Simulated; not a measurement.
# C9H10FeO2S: results and run times by method

C9H10FeO2S has 23 atoms, and is taken here as neutral and with spin multiplicity 1. A run at the RPA@PBE/def2-SVP level (253 basis functions) took 21 s, on 6 threads of an Arm Neoverse N1, building on an earlier run. Every run below took under a minute.

Neighbour distances include: Fe–S 2.31 Å, Fe–C 1.75 to 2.13 Å, C–S 1.83 Å, C–O 1.16 Å. Single points, computed with an electronic-structure code. Settings: no search from other starts. Each one ran with 6 threads of an Arm Neoverse N1.

| Method | Basis | Energy (hartree) | Correlation energy (hartree) | HOMO–LUMO gap (eV) | Wall time | Notes |
| --- | --- | --- | --- | --- | --- | --- |
| PBE-D4 | def2-SVP (253 functions) | −2159.82794 | – | 1.90 | 8.5 s | started from an earlier run |
| r²SCAN-D4 | def2-TZVP (483 functions) | −2161.34178 | – | 2.30 | 35 s | started from an earlier run |
| HF | 6-31G (159 functions) | −2155.71700 | – | 10.16 | 6.5 s |  |
| B3LYP-D4 | 6-31G (159 functions) | −2161.12996 | – | 4.00 | 9.0 s |  |
| PBE0-D4 | def2-SVP (253 functions) | −2159.82537 | – | 4.39 | 17 s | started from an earlier run |
| MP2 | def2-SVP (253 functions) | −2157.72223 | −2.23530 | – | 21 s | 21 frozen orbitals; started from an earlier run |
| RPA@PBE | def2-SVP (253 functions) | −2158.71712 | −3.47555 | – | 21 s | 21 frozen orbitals; started from an earlier run |

On like hardware and at like settings, B3LYP-D4/6-31G took about 1.4 times as long as HF/6-31G. No ratio to HF/6-31G is drawn for PBE0-D4/def2-SVP, MP2/def2-SVP or RPA@PBE/def2-SVP, since the runs differ in settings.

The RPA@PBE/def2-SVP run was launched with `dft run in.yaml --threads 6 --pin off --events-out ev --progress --plain --max-ram 7833MiB`.

Each time is the wall time of a single run on a host shared with other jobs, which makes it rough. The times of the program are those of a development build of December 2026. The results hold for the settings shown, and need not be converged.
